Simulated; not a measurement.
# What PBE and r²SCAN cost for Ni2SeO

The system is a crystal of composition Ni2SeO. A run at the r²SCAN level (8 atoms, 10×10×4 k mesh) needed 4.8 min, on 1 thread of an Intel Xeon 6975P-C (Granite Rapids). Every run below took under five minutes.

Cell: 8 atoms, space group Cmc2_1, edges of 4.041, 4.041 and 10.434 Å, angles of 90°, 90° and 134.2°, 15.27 Å³ per atom. Single points with forces, stress, bands on a path, DOS, Bader charges, populations and fields on a grid, run with an electronic-structure code. Settings: a 10×10×4 k mesh; no spin polarisation. Each run used 1 thread of an Intel Xeon 6975P-C (Granite Rapids).

| Method | Basis | Gap (eV) | Pressure (GPa) | Largest force (eV/Å) | Wall time |
| --- | --- | --- | --- | --- | --- |
| PBE | PAW, 420 eV | none | 0.0 | 0.004 | 3.5 min |
| r²SCAN | PAW, 500 eV | none | −3.8 | 0.186 | 4.8 min |

No cost ratio is given, since the runs differ in settings.

The r²SCAN run was launched with `dft run input.yaml --threads 1 --pin off --max-ram 2560MiB --backend cpu --events-out ev --progress --plain --runs-dir out`.

Times are wall-clock times, each measured once on a host shared with other jobs, which makes it rough. The times of the program are those of a development build of December 2026. The results hold for the settings shown, and need not be converged.
